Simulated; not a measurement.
# The cost of calculations on C3H10AuP

C3H10AuP has 15 atoms, and is taken here as neutral and with spin multiplicity 1. A run at the CCSD(T)/def2-SVP level (142 basis functions) needed 39 s, on 4 threads of an Arm Neoverse V1, building on an earlier run.

Neighbour distances include: Au–P 2.33 Å, Au–C 2.06 Å, C–P 1.83 Å, P–H 1.42 Å. Single points, computed with an electronic-structure code. Settings: no search from other starts; core potential; started from an earlier run. Each one ran with 4 threads of an Arm Neoverse V1.

| Method | Basis | Energy (hartree) | Correlation energy (hartree) | HOMO–LUMO gap (eV) | Dipole (D) | Wall time | Notes |
| --- | --- | --- | --- | --- | --- | --- | --- |
| PBE-D4 | def2-TZVP (230 functions) | −597.24727 | – | 4.37 | 5.35 | 3.2 s | also forces |
| r²SCAN-D4 | def2-TZVP (230 functions) | −597.48949 | – | 4.82 | – | 5.5 s |  |
| B3LYP-D4 | def2-TZVP (230 functions) | −597.62626 | – | 5.65 | – | 3.6 s |  |
| CAM-B3LYP-D4 | def2-TZVP (230 functions) | −597.42044 | – | 8.13 | – | 4.3 s |  |
| PBE0-D4 | def2-TZVP (230 functions) | −597.25231 | – | 6.06 | – | 3.9 s |  |
| PBE-QIDH | def2-TZVP (230 functions) | −596.94585 | – | – | – | 7.0 s | 8 frozen orbitals |
| MP2 | def2-TZVP (230 functions) | −596.18057 | −1.14893 | – | – | 3.4 s | 8 frozen orbitals |
| CCSD(T) | def2-SVP (142 functions) | −595.79590 | −1.02586 | – | – | 39 s | 8 frozen orbitals |

No ratio to PBE-D4/def2-TZVP is drawn for the higher levels, since the runs differ in settings.

The CCSD(T)/def2-SVP run was launched with `dft run in.yaml --threads 4 --pin off --events-out ev --progress --plain --max-ram 4787MiB`.

Times are wall-clock times, each measured once on a shared host, where other jobs can slow it. The program was a development build of December 2026, and later builds may differ in speed. The results hold for the settings shown, and need not be converged.
